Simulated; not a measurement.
# The cost of calculations on C2HGaSi

C2HGaSi (SMILES [C]1[CH][Si][Ga]1) has 5 atoms, and is taken here as neutral and with spin multiplicity 3, which need not be its ground state. A run at the r²SCAN-D4/def2-SVP level (83 basis functions) finished in 5.7 s, on 1 thread of an Arm Neoverse V1. Every run below took under a minute.

Neighbour distances include: Ga–Si 2.58 Å, Ga–C 2.18 Å, Si–C 2.10 Å, C–C 1.26 Å. Single points, run with an electronic-structure code. Settings: unrestricted. Each one ran with 1 thread of an Arm Neoverse V1.

| Method | Basis | Energy (hartree) | Wall time | Notes |
| --- | --- | --- | --- | --- |
| r²SCAN-D4 | def2-SVP (83 functions) | −2290.53293 | 5.7 s | no search from other starts |
| HF | STO-3G (38 functions) | −2261.84145 | 9.9 s |  |

No ratio is drawn from the two times, since the runs differ in settings. ⟨S²⟩ of the unrestricted determinant reaches 2.26, against 2.00 for a pure spin state.

The r²SCAN-D4/def2-SVP run was launched with `dft run input.yaml --threads 1 --pin off --max-ram 2610MiB --events-out events.jsonl --progress --plain --runs-dir runs`.

Each time is the wall time of a single run on a shared host, where other jobs can slow it. The times of the program are those of a development build of December 2026. Unless noted, its times include a search for a lower state from other starts. Results belong to these settings; their convergence is not shown here.
